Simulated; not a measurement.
CH8BN: results and run times by method

CH8BN has 11 atoms, and is taken here as neutral and with spin multiplicity 1. A geometry optimisation at the PBE0/6-31G* level (61 basis functions) took 34 s, on 1 thread of an Arm Neoverse V1. Every run below took under a minute.

Neighbour distances at the start: B–C 1.59 Å, N–H 1.02 to 1.04 Å, C–H 1.10 Å, B–H 1.20 Å. No bond of normal length joins CH5B and NH3, which come within 2.16 Å. Geometry optimisation, computed with an electronic-structure code. Settings: 6-31G* (61 functions). PBE0 took 34 s on 1 thread of an Arm Neoverse V1. Result: energy −122.36929 hartree, dipole 5.28 D.

Neighbour distances at the start: B–C 1.59 Å, N–H 1.02 to 1.04 Å, C–H 1.10 to 1.11 Å, B–H 1.20 Å. No bond of normal length joins CH5B and NH3, which come within 2.18 Å. Geometry optimisation, run with an electronic-structure code. Settings: 6-31G* (61 functions). r²SCAN took 20 s on 1 thread of an Intel Xeon 6975P-C (Granite Rapids). Result: energy −122.43900 hartree, dipole 5.26 D.

The PBE0 run was launched with:
    dft run input.yaml --threads 1 --pin off --max-ram 2048MiB --backend cpu --events-out ev --progress --plain --runs-dir out

Each time is the wall time of a single run on a host shared with other jobs, which makes it rough. The times of the program are those of a development build of December 2026. Unless noted, its times include a search for a lower state from other starts. Results belong to these settings; their convergence is not shown here.
